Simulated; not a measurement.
How long does HSE06 take for CuGaSeS?

The system is a crystal of composition CuGaSeS. A run at the HSE06 level (8 atoms, 4×4×4 k mesh) needed 7.3 min, on 4 threads of an Arm Neoverse N1.

Cell: 8 atoms, space group I2_12_12_1, edges of 6.645 Å, angles of 131.7°, 131.3° and 71°, 20.14 Å³ per atom. Single points with forces, stress and bands on a path, run with an electronic-structure code. Settings: no spin polarisation. Each run used 4 threads of an Arm Neoverse N1.

Method  Basis        k mesh  Gap (eV)  Pressure (GPa)  Largest force (eV/Å)  Wall time  Notes
PBE     PAW, 420 eV  6×6×6   0.52      2.6             0.193                 47 s
r²SCAN  PAW, 500 eV  6×6×6   0.91      0.0             0.003                 57 s
HSE06   PAW, 420 eV  4×4×4   1.74      1.1             0.305                 7.3 min    also fields on a grid
PBE0    PAW, 420 eV  4×4×4   2.39      0.9             0.324                 7.2 min

No ratio to PBE is drawn for r²SCAN, HSE06 or PBE0, since the runs differ in settings.

Starting cell: 8 atoms, space group I2_12_12_1, edges of 6.729 Å, angles of 131.8°, 131.5° and 70.8°, 20.84 Å³ per atom. Relaxation of cell and atoms, computed with an electronic-structure code. Settings: plane waves to 500 eV with PAW; a 6×6×6 k mesh; no spin polarisation. r²SCAN took 3.4 min on 4 threads of an Arm Neoverse N1. Result: relaxed volume 20.14 Å³/atom, gap 0.91 eV.

The HSE06 run was launched with:
    dft run input.yaml --threads 4 --pin off --max-ram 5529MiB --backend cpu --events-out ev --progress --plain --runs-dir out

Each time is the wall time of a single run on a host shared with other jobs, which makes it rough. The times of the program are those of a development build of December 2026. Gaps are read on the k mesh, which can miss the band edges. Results belong to these settings; their convergence is not shown here.
